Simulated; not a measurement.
# Timings for InBGeH3Cl: HF and r²SCAN

InBGeH3Cl has 7 atoms, and is taken here as neutral and with spin multiplicity 1. A run at the r²SCAN-D4/def2-SVP level (105 basis functions) needed 2.5 s, on 2 threads of an Arm Neoverse V1. Every run below took under ten seconds.

Neighbour distances include: In–Cl 2.71 Å, B–Ge 2.08 Å, B–Cl 1.73 Å, Ge–H 1.76 to 1.81 Å. Single points, run with an electronic-structure code. Each one ran with 2 threads of an Arm Neoverse V1.
- r²SCAN-D4 (def2-SVP, 105 functions; no search from other starts; core potential): 2.5 s; energy −2753.58779 hartree
- HF (STO-3G, 62 functions): 0.66 s; energy −8215.23391 hartree

No cost ratio is given, since the runs differ in settings.

The r²SCAN-D4/def2-SVP run was launched with `dft run input.yaml --threads 2 --pin off --max-ram 4350MiB --events-out events.jsonl --progress --plain --runs-dir runs`.

Each time is the wall time of a single run on a host shared with other jobs, which makes it rough. The program was a development build of December 2026, and later builds may differ in speed. Unless noted, its times include a search for a lower state from other starts. The results hold for the settings shown, and need not be converged.
